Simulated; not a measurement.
How long does PBE0 take for C45H35F3OS6?

C45H35F3OS6 (SMILES COc1ccc(-c2cc(C)c(-c3cc(C)c(-c4cc(C)c(-c5cc(C)c(-c6cc(C)c(-c7cc(C)c(-c8ccc(C(F)=C(F)F)cc8)s7)s6)s5)s4)s3)s2)cc1) has 90 atoms, and is taken here as neutral and with spin multiplicity 3, which need not be its ground state. A run at the PBE0-D4/def2-TZVP level (1951 basis functions) needed 81 s, on one NVIDIA H100 GPU and 11 threads of an AMD EPYC 7R13 (Zen 3).

Neighbour distances include: C–S 1.75 to 1.76 Å, C–F 1.32 to 1.36 Å, C–O 1.36 to 1.41 Å, C–C 1.36 to 1.50 Å. Single points, computed with an electronic-structure code. Settings: def2-TZVP (1951 functions); unrestricted; no search from other starts; density fitting. Hardware for each run: one NVIDIA H100 GPU and 11 threads of an AMD EPYC 7R13 (Zen 3).

Method   Energy (hartree)  Wall time  Notes
PBE-D4   −4497.13926       30 s       started from an earlier run
PBE0-D4  −4497.42072       81 s

No ratio is drawn from the two times, since the runs differ in settings.

The PBE0-D4 run was launched with:
    dft run in.yaml --threads 11 --pin off --events-out ev --progress --plain --max-ram 174080MiB --backend cuda --devices 0, --max-vram 75GiB

Each time is the wall time of a single run on a host shared with other jobs, which makes it rough. The program was a development build of December 2026, and later builds may differ in speed. Results belong to these settings; their convergence is not shown here.
